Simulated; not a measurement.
C3H5NO2 at 2 levels of theory: results, times and hardware

C3H5NO2 (SMILES CNC(=O)C=O) has 11 atoms, and is taken here as neutral and with spin multiplicity 1. A run at the r²SCAN-D4/def2-SVP level (109 basis functions) took 2.7 s, on 2 threads of an Intel Xeon at 2.7 GHz.

Neighbour distances include: C–O 1.20 to 1.21 Å, C–N 1.34 to 1.44 Å, C–C 1.52 Å, N–H 1.01 Å. Single points, run with an electronic-structure code. Hardware for each run: 2 threads of an Intel Xeon at 2.7 GHz.

Method     Basis                     Energy (hartree)  Wall time  Notes
r²SCAN-D4  def2-SVP (109 functions)  −322.11226        2.7 s      no search from other starts
HF         STO-3G (35 functions)     −316.49041        0.22 s

No cost ratio is given, since the runs differ in settings.

The r²SCAN-D4/def2-SVP run was launched with:
    dft run input.yaml --threads 2 --pin off --max-ram 4350MiB --events-out events.jsonl --progress --plain --runs-dir runs

Times are wall-clock times, each measured once on a shared host, where other jobs can slow it. The times of the program are those of a development build of December 2026. Unless noted, its times include a search for a lower state from other starts. The results hold for the settings shown, and need not be converged.
